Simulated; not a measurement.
# What MP2 and CCSD(T) cost for Si2HO3F

Si2HO3F has 7 atoms, and is taken here as neutral and with spin multiplicity 1. A run at the CCSD(T)/def2-SVP level (97 basis functions) took 15 s, on 1 thread of an Arm Neoverse V2. Every run below took under a minute.

Neighbour distances: Si–Si 2.09 Å, Si–F 1.59 Å, Si–O 1.75 to 1.76 Å, Si–H 1.47 Å. Single points, run with an electronic-structure code. Hardware for each run: 1 thread of an Arm Neoverse V2.

| Method | Basis | Energy (hartree) | Correlation energy (hartree) | Wall time | Notes |
| --- | --- | --- | --- | --- | --- |
| MP2 | def2-TZVPP (222 functions) | −904.00175 | −1.17631 | 10 s | 14 frozen orbitals |
| CCSD(T) | def2-SVP (97 functions) | −903.11906 | −0.94733 | 15 s | 14 frozen orbitals |

No cost ratio is given, since the runs differ in settings.

The CCSD(T)/def2-SVP run was launched with `dft run input.yaml --threads 1 --pin off --max-ram 2610MiB --events-out events.jsonl --progress --plain --runs-dir runs`.

Each time is the wall time of a single run on a shared host, where other jobs can slow it. The times of the program are those of a development build of December 2026. Unless noted, its times include a search for a lower state from other starts. Results belong to these settings; their convergence is not shown here.
